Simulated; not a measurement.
# The cost of calculations on Al2B6

Al2B6 has 8 atoms, and is taken here with a charge of −1 and with spin multiplicity 2. A run at the PBE0-D4/def2-TZVPD level (308 basis functions) needed 22 s, on 4 threads of an AMD EPYC 9R45 (Zen 5), building on an earlier run. Every run below took under a minute.

Neighbour distances: Al–B 2.10 to 2.43 Å, B–B 1.56 to 1.90 Å. Single points, computed with an electronic-structure code. Settings: def2-TZVPD (308 functions); unrestricted; no search from other starts; started from an earlier run. Each run used 4 threads of an AMD EPYC 9R45 (Zen 5).
- PBE-D4: 3.0 s; energy −633.41167 hartree
- PBE0-D4: 22 s; energy −633.46238 hartree

No ratio is drawn from the two times, because of a start from an earlier run.

The PBE0-D4 run was launched with `dft run in.yaml --threads 4 --pin off --events-out ev --progress --plain --max-ram 4787MiB`.

Times are wall-clock times, each measured once on a shared host, where other jobs can slow it. The program was a development build of December 2026, and later builds may differ in speed. The results hold for the settings shown, and need not be converged.
